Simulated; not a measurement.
# Timings for BeMo31S63: r²SCAN and HSE06

The system is a supercell of composition BeMo31S63. A run at the HSE06 level (95 atoms, 1×1×1 shifted k mesh) needed 25 s, on one NVIDIA H100 GPU and 4 threads of an AMD EPYC 7R13 (Zen 3). Every run below took under a minute.

Cell: 95 atoms, edges of 12.489, 12.489 and 12.083 Å, angles of 90°, 90° and 120°, 17.18 Å³ per atom. Single points with forces, run with an electronic-structure code. Settings: a 1×1×1 shifted k mesh; no spin polarisation. Each run used one NVIDIA H100 GPU and 4 threads of an AMD EPYC 7R13 (Zen 3).

| Method | Basis | Gap (eV) | Largest force (eV/Å) | Wall time |
| --- | --- | --- | --- | --- |
| r²SCAN | PAW (an earlier set), 500 eV | 0.26 | 0.221 | 3.6 s |
| HSE06 | PAW (an earlier set), 420 eV | 0.59 | 0.599 | 25 s |

No cost ratio is given, since the runs differ in settings.

Times are wall-clock times, each measured once on a shared host, where other jobs can slow it. Other jobs may have used the GPU too. The times of the program are those of a development build of December 2026. Gaps lie between the cell's highest filled and lowest empty level on the k mesh. Results belong to these settings; their convergence is not shown here.
